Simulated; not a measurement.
# The cost of calculations on Pb3O2

Pb3O2 has 5 atoms, and is taken here with a charge of +1 and with spin multiplicity 2. A run at the CCSD(T)/def2-SVP level (106 basis functions) needed 71 s, on 4 threads of an Arm Neoverse V2, building on an earlier run.

Neighbour distances: Pb–Pb 3.07 to 3.08 Å, Pb–O 2.31 to 2.47 Å, O–O 1.50 Å. Single points, computed with an electronic-structure code. Settings: unrestricted; no search from other starts; core potential; started from an earlier run. Each run used 4 threads of an Arm Neoverse V2.

| Method | Basis | Energy (hartree) | Correlation energy (hartree) | Wall time | Notes |
| --- | --- | --- | --- | --- | --- |
| PBE-D4 | def2-TZVP (212 functions) | −728.88111 | – | 6.0 s | also forces |
| revPBE-D4 | def2-TZVP (212 functions) | −729.13459 | – | 5.5 s |  |
| r²SCAN-D4 | def2-TZVP (212 functions) | −729.11370 | – | 31 s |  |
| PBE0-D4 | def2-TZVP (212 functions) | −728.74875 | – | 11 s |  |
| PBE-QIDH | def2-TZVP (212 functions) | −728.03439 | – | 22 s | 14 frozen orbitals |
| CCSD(T) | def2-SVP (106 functions) | −725.52711 | −0.68511 | 71 s | 14 frozen orbitals |

No ratio to PBE-D4/def2-TZVP is drawn for the higher levels, since the runs differ in settings. ⟨S²⟩ of the unrestricted determinant reaches 1.22, against 0.75 for a pure spin state.

The CCSD(T)/def2-SVP run was launched with `dft run in.yaml --threads 4 --pin off --events-out ev --progress --plain --max-ram 4787MiB`.

Each time is the wall time of a single run on a shared host, where other jobs can slow it. The times of the program are those of a development build of December 2026. Results belong to these settings; their convergence is not shown here.
